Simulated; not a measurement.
# AgIn2Te3I: results and run times by method

The system is a crystal of composition AgIn2Te3I. A run at the HSE06 level (7 atoms, 4×4×2 k mesh) needed 4.8 min, on 4 threads of an Intel Xeon Platinum 8488C (Sapphire Rapids). Every run below took under ten minutes.

Cell: 7 atoms, space group Cm, edges of 7.756, 7.756 and 8.000 Å, angles of 99°, 99° and 33.5°, 37.46 Å³ per atom. Single points with forces, stress and bands on a path, run with an electronic-structure code. Settings: no spin polarisation. Each run used 4 threads of an Intel Xeon Platinum 8488C (Sapphire Rapids).

| Method | Basis | k mesh | Gap (eV) | Pressure (GPa) | Largest force (eV/Å) | Wall time | Notes |
| --- | --- | --- | --- | --- | --- | --- | --- |
| PBE | PAW, 420 eV | 6×6×4 | 0.53 | 1.1 | 0.180 | 22 s |  |
| r²SCAN | PAW, 500 eV | 6×6×4 | 0.86 | 0.0 | 0.003 | 31 s | also fields on a grid |
| HSE06 | PAW, 420 eV | 4×4×2 | 1.30 | 0.0 | 0.151 | 4.8 min | also fields on a grid |
| PBE0 | PAW, 420 eV | 4×4×2 | 1.93 | −0.1 | 0.171 | 4.9 min |  |

No ratio to PBE is drawn for r²SCAN, HSE06 or PBE0, since the runs differ in settings.

Starting cell: 7 atoms, space group Cm, edges of 7.848, 7.848 and 8.071 Å, angles of 98.4°, 98.4° and 33.6°, 38.80 Å³ per atom. Relaxation of cell and atoms, computed with an electronic-structure code. Further output: fields on a grid. Settings: plane waves to 500 eV with PAW; a 6×6×4 k mesh; no spin polarisation. r²SCAN took 3.0 min on 4 threads of an Intel Xeon Platinum 8488C (Sapphire Rapids). Result: relaxed volume 37.46 Å³/atom, gap 0.86 eV.

The HSE06 run was launched with `dft run input.yaml --threads 4 --pin off --max-ram 5529MiB --backend cpu --events-out ev --progress --plain --runs-dir out`.

Each time is the wall time of a single run on a host shared with other jobs, which makes it rough. The program was a development build of December 2026, and later builds may differ in speed. Gaps are read on the k mesh, which can miss the band edges. Results belong to these settings; their convergence is not shown here.
